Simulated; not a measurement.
What PBE and HSE06 cost for MgPbO3

The system is a crystal of composition MgPbO3. A run at the HSE06 level (5 atoms, 4×4×4 k mesh) finished in 8.9 s, on 4 threads of an Arm Neoverse V2. Every run below took under ten seconds.

Cell: 5 atoms, space group Pm-3m, edges of 4.160 Å, angles of 90°, 14.40 Å³ per atom. Single points with forces and stress, run with an electronic-structure code. Settings: no spin polarisation.

Method  Basis        k mesh  Gap (eV)  Pressure (GPa)  Wall time  Hardware                          Notes
PBE     PAW, 420 eV  6×6×6   none      4.5             1.8 s      2 threads, AMD EPYC 7R13 (Zen 3)  also bands on a path
r²SCAN  PAW, 500 eV  4×4×4   none      0.2             1.1 s      4 threads, Arm Neoverse V2
HSE06   PAW, 420 eV  4×4×4   none      −1.6            8.9 s      4 threads, Arm Neoverse V2

No ratio to PBE is drawn for r²SCAN or HSE06, since the runs differ in hardware and settings.

Starting cell: 5 atoms, space group Pm-3m, edges of 4.209 Å, angles of 90°, 14.91 Å³ per atom. Relaxation of cell and atoms, computed with an electronic-structure code. Settings: plane waves to 500 eV with PAW; a 6×6×6 k mesh; no spin polarisation. r²SCAN took 8.1 s on 2 threads of an AMD EPYC 7R13 (Zen 3). Result: relaxed volume 14.40 Å³/atom, no gap.

The HSE06 run was launched with:
    dft run input.yaml --threads 4 --pin off --max-ram 4608MiB --backend cpu --events-out ev --progress --plain --runs-dir out

Each time is the wall time of a single run on a host shared with other jobs, which makes it rough. The times of the program are those of a development build of December 2026. The results hold for the settings shown, and need not be converged.
